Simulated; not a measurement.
What HF and r²SCAN cost for C3H2Sn

C3H2Sn (SMILES C#C[CH]=[Sn]) has 6 atoms, and is taken here as neutral and with spin multiplicity 3, which need not be its ground state. A run at the r²SCAN-D4/def2-SVP level (78 basis functions) took 4.2 s, on 1 thread of an Arm Neoverse V1.

Neighbour distances: Sn–C 2.21 Å, C–C 1.22 to 1.36 Å, C–H 1.05 to 1.09 Å. Single points, computed with an electronic-structure code. Settings: unrestricted. Each one ran with 1 thread of an Arm Neoverse V1.

Method     Basis                    Energy (hartree)  Wall time  Notes
r²SCAN-D4  def2-SVP (78 functions)  −329.59702        4.2 s      no search from other starts; core potential
HF         STO-3G (44 functions)    −6076.49568       4.2 s

No cost ratio is given, since the runs differ in settings. ⟨S²⟩ of the unrestricted determinant reaches 2.35, against 2.00 for a pure spin state.

The r²SCAN-D4/def2-SVP run was launched with:
    dft run input.yaml --threads 1 --pin off --max-ram 2610MiB --events-out events.jsonl --progress --plain --runs-dir runs

Each time is the wall time of a single run on a host shared with other jobs, which makes it rough. The times of the program are those of a development build of December 2026. Unless noted, its times include a search for a lower state from other starts. The results hold for the settings shown, and need not be converged.
